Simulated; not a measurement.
# Timings for Al2P2H8: PBE, PBE0 and more

Al2P2H8 has 12 atoms, and is taken here with a charge of −1 and with spin multiplicity 2. A run at the PBE0-D4/def2-TZVPD level (244 basis functions) took 12 s, on 4 threads of an Arm Neoverse V2, building on an earlier run. Every run below took under a minute.

Neighbour distances: Al–P 2.46 Å, P–H 1.42 Å, Al–H 1.59 Å. Single points, computed with an electronic-structure code. Settings: def2-TZVPD (244 functions); unrestricted; no search from other starts; started from an earlier run. Each run used 4 threads of an Arm Neoverse V2.

| Method | Energy (hartree) | Wall time |
| --- | --- | --- |
| PBE-D4 | −1171.84745 | 7.0 s |
| r²SCAN-D4 | −1172.33679 | 15 s |
| PBE0-D4 | −1171.95970 | 12 s |

No ratio to PBE-D4 is drawn for r²SCAN-D4 or PBE0-D4, because of a start from an earlier run. The highest filled level lies above zero in at least one run, where the extra charge is then held only by the finite basis.

The PBE0-D4 run was launched with `dft run in.yaml --threads 4 --pin off --events-out ev --progress --plain --max-ram 3916MiB`.

Times are wall-clock times, each measured once on a shared host, where other jobs can slow it. The program was a development build of December 2026, and later builds may differ in speed. The results hold for the settings shown, and need not be converged.
